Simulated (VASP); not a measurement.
What PBE and r²SCAN cost for RbN

The system is a crystal of composition RbN. A run at the r²SCAN level (2 atoms, 10×10×10 k mesh) took 1.8 min in VASP, with 1 MPI rank on an AMD EPYC 9R45 (Zen 5). Every run below took under five minutes.

Cell: 2 atoms, space group Fm-3m, edges of 4.262 Å, angles of 60°, 27.38 Å³ per atom. Single point, computed with VASP 6.6.1. Settings: plane waves to 600 eV with PAW (N, Rb_sv); a 10×10×10 k mesh; no spin polarisation. PBE took 27 s with 1 MPI rank on an Intel Xeon. Result: no gap, pressure −0.3 GPa.

Another cell: 2 atoms, space group Fm-3m, edges of 3.967 Å, angles of 60°, 22.07 Å³ per atom. Single point, computed with VASP 6.6.1. Settings: plane waves to 520 eV with PAW (N, Rb_sv); a 10×10×10 k mesh; no spin polarisation. r²SCAN took 1.8 min with 1 MPI rank on an AMD EPYC 9R45 (Zen 5). Result: no gap, pressure 3.0 GPa.

The r²SCAN run was launched with:
    mpirun -np 1 vasp_std > vasp.out

Each time is the wall time of a single run on a shared host, where other jobs can slow it. Results belong to these settings; their convergence is not shown here.
